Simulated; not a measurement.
GaNH3OF at 3 levels of theory: results, times and hardware

GaNH3OF (SMILES [NH2][Ga]([OH])[F]) has 7 atoms, and is taken here as neutral and with spin multiplicity 1. A run at the CCSD(T)/def2-TZVP level (159 basis functions) finished in 39 s, on 2 threads of an Intel Xeon Platinum 8488C (Sapphire Rapids). Every run below took under a minute.

Neighbour distances include: Ga–F 1.75 Å, Ga–O 1.78 Å, Ga–N 1.81 Å, O–H 0.97 Å. Single points, run with an electronic-structure code. Hardware for each run: 2 threads of an Intel Xeon Platinum 8488C (Sapphire Rapids).

Method   Basis                       Energy (hartree)  Correlation energy (hartree)  HOMO–LUMO gap (eV)  Dipole (D)  Wall time  Notes
PBE0     def2-TZVPD (198 functions)  −2156.18922       –                             6.75                3.92        6.6 s      also forces
CCSD(T)  def2-TZVP (159 functions)   −2154.90818       −0.95875                      –                   –           39 s       12 frozen orbitals

No cost ratio is given, since the runs differ in settings.

Another geometry was used too. Neighbour distances include: Ga–F 1.76 Å, Ga–O 1.74 Å, Ga–N 1.83 Å, O–H 0.96 Å. Single point, computed with an electronic-structure code. Settings: def2-SVP (89 functions); no search from other starts. r²SCAN-D4 took 1.0 s on 2 threads of an Intel Xeon Platinum 8488C (Sapphire Rapids). Result: energy −2156.02490 hartree.

The CCSD(T)/def2-TZVP run was launched with:
    dft run input.yaml --threads 2 --pin off --max-ram 4350MiB --events-out events.jsonl --progress --plain --runs-dir runs

Times are wall-clock times, each measured once on a host shared with other jobs, which makes it rough. The program was a development build of December 2026, and later builds may differ in speed. Unless noted, its times include a search for a lower state from other starts. Results belong to these settings; their convergence is not shown here.
